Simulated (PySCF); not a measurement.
GeH3Cl2: results and run times by method

GeH3Cl2 has 6 atoms, and is taken here with a charge of −1 and with spin multiplicity 1. An NMR calculation at the PBE0/aug-pcSseg-2 level (266 basis functions) needed 40 s in PySCF, on 1 thread of an Arm Neoverse V2.

Neighbour distances: Ge–Cl 2.45 Å, Ge–H 1.53 Å. TDDFT calculation with polarisability, computed with PySCF 2.14.0 (with in-house routines). Settings: def2-TZVPD (173 functions); density fitting. CAM-B3LYP (6 singlets and 2 triplets) took 20 s on 1 thread of an Arm Neoverse V2. Result: lowest singlet excitation 6.15 eV, HOMO–LUMO gap 8.75 eV.

The geometry is the same as above. NMR calculation with field gradients, computed with PySCF 2.14.0 (with in-house routines). Settings: aug-pcSseg-2 (266 functions); density fitting. PBE0 took 40 s on 1 thread of an Arm Neoverse V2. Result: mean H shielding 25.15 ppm, HOMO–LUMO gap 6.15 eV.

Each time is the wall time of a single run on a host shared with other jobs, which makes it rough. Results belong to these settings; their convergence is not shown here.
